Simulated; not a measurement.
# The cost of calculations on BeC63

The system is a supercell of composition BeC63 with a charge of −1 per cell. A run at the HSE06 level (64 atoms, 1×1×1 shifted k mesh) finished in 15 s, on one NVIDIA GB300 GPU and 8 threads of an Arm Neoverse V2. Every run below took under a minute.

Cell: 64 atoms, edges of 7.108 Å, angles of 90°, 5.61 Å³ per atom. Single points with forces, populations and analysis of states, computed with an electronic-structure code. Settings: a 1×1×1 shifted k mesh; spin-polarised; symmetry off.

| Method | Basis | Gap (eV) | Largest force (eV/Å) | Net moment (μB) | Wall time | Hardware |
| --- | --- | --- | --- | --- | --- | --- |
| LDA | PAW, 420 eV | 0.30 | 0.083 | 1.00 | 3.2 s | 1 × NVIDIA H100 + 2 threads, AMD EPYC 7R13 (Zen 3) |
| PBE | PAW, 420 eV | 0.38 | 0.110 | 1.00 | 4.0 s | 1 × NVIDIA H100 + 2 threads, AMD EPYC 7R13 (Zen 3) |
| r²SCAN | PAW, 500 eV | 0.59 | 0.258 | 1.00 | 7.1 s | 1 × NVIDIA H100 + 2 threads, AMD EPYC 7R13 (Zen 3) |
| HSE06 | PAW, 420 eV | – | 0.535 | – | 15 s | 1 × NVIDIA GB300 + 8 threads, Arm Neoverse V2 |
| PBE0 | PAW, 420 eV | – | 0.566 | – | 22 s | 1 × NVIDIA H100 + 2 threads, AMD EPYC 7R13 (Zen 3) |

No ratio to PBE is drawn for r²SCAN, HSE06 or PBE0, because of different hardware or settings or searches for a lower state. At one k point in this cell, the results of HSE06 and PBE0 may be off.

The PBE0 run was launched with `dft run in.yaml --threads 2 --pin off --max-ram 20900MiB --runs-dir r --events-out ev --progress --plain --backend cuda --devices 0, --max-vram 18GiB`.

Each time is the wall time of a single run on a host shared with other jobs, which makes it rough. Other jobs may have used the GPU too. The times of the program are those of a development build of December 2026. With spin, its times can include a search for a lower state. Gaps lie between the cell's highest filled and lowest empty level on the k mesh. The 1×1×1 mesh is coarse, and a denser one would cost more. The results hold for the settings shown, and need not be converged.
